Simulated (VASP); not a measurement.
# How long does HSE06 take for NaCl?

The system is a crystal of composition NaCl. A run at the HSE06 level (4 atoms, 5×5×4 k mesh) needed 35 min in VASP, with 1 MPI rank on an Intel Xeon 6975P-C (Granite Rapids).

Cell: 4 atoms, space group I4/mmm, edges of 3.951, 3.951 and 5.758 Å, angles of 90°, 22.48 Å³ per atom. Single points with forces, stress and bands on a path, computed with VASP 6.6.1. Settings: plane waves to 520 eV with PAW (Cl, Na_pv); no spin polarisation. Each one ran with 1 MPI rank on an Intel Xeon 6975P-C (Granite Rapids).

| Method | k mesh | Gap (eV) | Pressure (GPa) | Wall time | Notes |
| --- | --- | --- | --- | --- | --- |
| HSE06 | 5×5×4 | 6.47 | 0.2 | 35 min | PRECFOCK = Fast |
| PBE0 | 5×5×3 | 7.18 | 0.1 | 26 min | PRECFOCK = Fast |

No ratio is drawn from the two times, since the runs differ in settings. The times of HSE06 and PBE0 include a first step with PBE, which took 9.7 s and 8.0 s. A busy host probably lengthened the run of HSE06.

Each step of the HSE06 run was launched with `mpirun -np 1 vasp_std > vasp.out`.

Times are wall-clock times, each measured once on a shared host, where other jobs can slow it. Gaps are read on the k mesh, which can miss the band edges. The results hold for the settings shown, and need not be converged.
